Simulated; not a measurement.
# How long does r²SCAN take for CH4FGe?

CH4FGe (SMILES F.[CH2]=[Ge-2].[H+]) has 7 atoms, and is taken here with a charge of −1 and with spin multiplicity 1. A run at the r²SCAN-D4/def2-SVPD level (113 basis functions) took 1.6 s, on 2 threads of an Arm Neoverse V2. Every run below took under ten seconds.

Neighbour distances: Ge–C 1.82 Å, F–H 0.99 Å, C–H 1.09 Å. No bond of normal length joins CH2Ge, HF and H, which come within 1.46 Å. Single points, run with an electronic-structure code. Each run used 2 threads of an Arm Neoverse V2.

| Method | Basis | Energy (hartree) | Wall time | Notes |
| --- | --- | --- | --- | --- |
| r²SCAN-D4 | def2-SVPD (113 functions) | −2216.89485 | 1.6 s | no search from other starts |
| HF | STO-3G (32 functions) | −2189.15860 | 0.12 s |  |

No ratio is drawn from the two times, since the runs differ in settings.

The r²SCAN-D4/def2-SVPD run was launched with `dft run input.yaml --threads 2 --pin off --max-ram 4350MiB --events-out events.jsonl --progress --plain --runs-dir runs`.

Times are wall-clock times, each measured once on a host shared with other jobs, which makes it rough. The times of the program are those of a development build of December 2026. Unless noted, its times include a search for a lower state from other starts. Results belong to these settings; their convergence is not shown here.
